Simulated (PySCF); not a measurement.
# C3H5F3Ge at 2 levels of theory: results, times and hardware

C3H5F3Ge (SMILES FC(=[CH][GeH3])C(F)F) has 12 atoms, and is taken here as neutral and with spin multiplicity 1. An NMR calculation at the PBE0/pcSseg-1 level (168 basis functions) finished in 25 s in PySCF, on 1 thread of an Intel Xeon Platinum 8259CL (Cascade Lake). Every run below took under a minute.

Neighbour distances include: Ge–C 1.95 Å, C–F 1.35 to 1.36 Å, C–C 1.32 to 1.50 Å, Ge–H 1.48 to 1.49 Å. NMR calculation, computed with PySCF 2.14.0 (with in-house routines). Settings: pcSseg-1 (168 functions); density fitting. PBE0 took 25 s on 1 thread of an Intel Xeon Platinum 8259CL (Cascade Lake). Result: mean C shielding 54.1 ppm, mean H shielding 26.85 ppm, HOMO–LUMO gap 7.16 eV.

Another geometry was used too. Neighbour distances include: Ge–C 1.94 Å, C–F 1.34 to 1.35 Å, C–C 1.33 to 1.50 Å, Ge–H 1.48 to 1.49 Å. NMR calculation, run with PySCF 2.14.0 (with in-house routines). Settings: pcSseg-1 (168 functions); density fitting; continuum solvent, methanol. PBE took 26 s on 1 thread of an Intel Xeon Platinum 8259CL (Cascade Lake). Result: mean C shielding 50.1 ppm, mean H shielding 26.64 ppm, HOMO–LUMO gap 4.93 eV.

Each time is the wall time of a single run on a host shared with other jobs, which makes it rough. Results belong to these settings; their convergence is not shown here.
